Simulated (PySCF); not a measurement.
# How long does CAM-B3LYP take for EuH18O9?

EuH18O9 has 28 atoms, and is taken here with a charge of +3 and with spin multiplicity 1. A run at the CAM-B3LYP level (249 basis functions) finished in 5.0 min in PySCF, on 4 threads of an Arm Neoverse V1, building on an earlier run.

Neighbour distances: Eu–O 2.50 to 2.53 Å, O–H 0.98 Å. Single points with forces, computed with PySCF 2.14.0. Settings: Eu lcecp-1-SVP with ECP52, O def2-SVP, H def2-SVP (249 functions); density fitting; 6 f electrons in the core, outside the multiplicity; started from an earlier run. Each one ran with 4 threads of an Arm Neoverse V1.

| Method | Energy (hartree) | HOMO–LUMO gap (eV) | Wall time |
| --- | --- | --- | --- |
| BLYP | −721.79161 | 6.95 | 70 s |
| M06-L | −721.93174 | 8.16 | 2.4 min |
| HF | −718.02410 | 17.51 | 2.6 min |
| CAM-B3LYP | −721.73888 | 12.14 | 5.0 min |

No ratio to BLYP is drawn for M06-L or CAM-B3LYP, because of a start from an earlier run.

The CAM-B3LYP run was launched with `OMP_NUM_THREADS=4 python run.py`.

Each time is the wall time of a single run on a shared host, where other jobs can slow it. Results belong to these settings; their convergence is not shown here.
